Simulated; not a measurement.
BaSr3Sn4O12: results and run times by method

The system is a periodic cell of composition BaSr3Sn4O12. A run at the HSE06 level (40 atoms, 1×1×1 k mesh) took 33 s, on one NVIDIA H100 GPU and 2 threads of an AMD EPYC 7R13 (Zen 3). Every run below took under a minute.

Cell: 40 atoms, edges of 8.131 Å, angles of 90°, 13.44 Å³ per atom. Single points with forces, populations and analysis of states, computed with an electronic-structure code. Settings: a 1×1×1 k mesh; no spin polarisation.

Method  Basis        Gap (eV)  Largest force (eV/Å)  Wall time  Hardware                                            Notes
r²SCAN  PAW, 500 eV  2.44      0.120                 45 s       2 threads, AMD EPYC 7R13 (Zen 3)                    also fields on a grid
HSE06   PAW, 420 eV  3.36      0.118                 33 s       1 × NVIDIA H100 + 2 threads, AMD EPYC 7R13 (Zen 3)

No cost ratio is given, since the runs differ in hardware and settings.

The HSE06 run was launched with:
    dft run in.yaml --threads 2 --pin off --max-ram 19000MiB --runs-dir r --events-out ev --progress --plain --backend cuda --devices 0, --max-vram 18GiB

Each time is the wall time of a single run on a shared host, where other jobs can slow it. Other jobs may have used the GPU too. The program was a development build of December 2026, and later builds may differ in speed. Gaps are read on the k mesh, which can miss the band edges. The 1×1×1 mesh is coarse, and a denser one would cost more. Results belong to these settings; their convergence is not shown here.
